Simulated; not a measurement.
# What r²SCAN and PBE0 cost for CAlFO2

CAlFO2 (SMILES [F][Al-]12[O][C+]1[O]2) has 5 atoms, and is taken here as neutral and with spin multiplicity 3, which need not be its ground state. A run at the PBE0/def2-TZVPD level (200 basis functions) needed 40 s, on 1 thread of an Arm Neoverse V1.

Neighbour distances: Al–F 1.66 Å, Al–O 1.97 to 2.00 Å, Al–C 2.22 Å, C–O 1.24 to 1.25 Å. Single points, computed with an electronic-structure code. Settings: unrestricted. Hardware for each run: 1 thread of an Arm Neoverse V1.
- r²SCAN-D4 (def2-SVP, 74 functions; no search from other starts): 3.3 s; energy −530.40279 hartree
- HF (STO-3G, 29 functions): 0.24 s; energy −522.12735 hartree

No cost ratio is given, since the runs differ in settings.

Another geometry was used too. Neighbour distances: Al–F 1.64 Å, Al–O 1.80 Å, Al–C 2.20 Å, C–O 1.33 Å. Single point, computed with an electronic-structure code. Settings: def2-TZVPD (200 functions); unrestricted. PBE0 took 40 s on 1 thread of an Arm Neoverse V1. Result: energy −530.53019 hartree.

The PBE0/def2-TZVPD run was launched with `dft run input.yaml --threads 1 --pin off --max-ram 2610MiB --events-out events.jsonl --progress --plain --runs-dir runs`.

Each time is the wall time of a single run on a host shared with other jobs, which makes it rough. The times of the program are those of a development build of December 2026. Unless noted, its times include a search for a lower state from other starts. The results hold for the settings shown, and need not be converged.
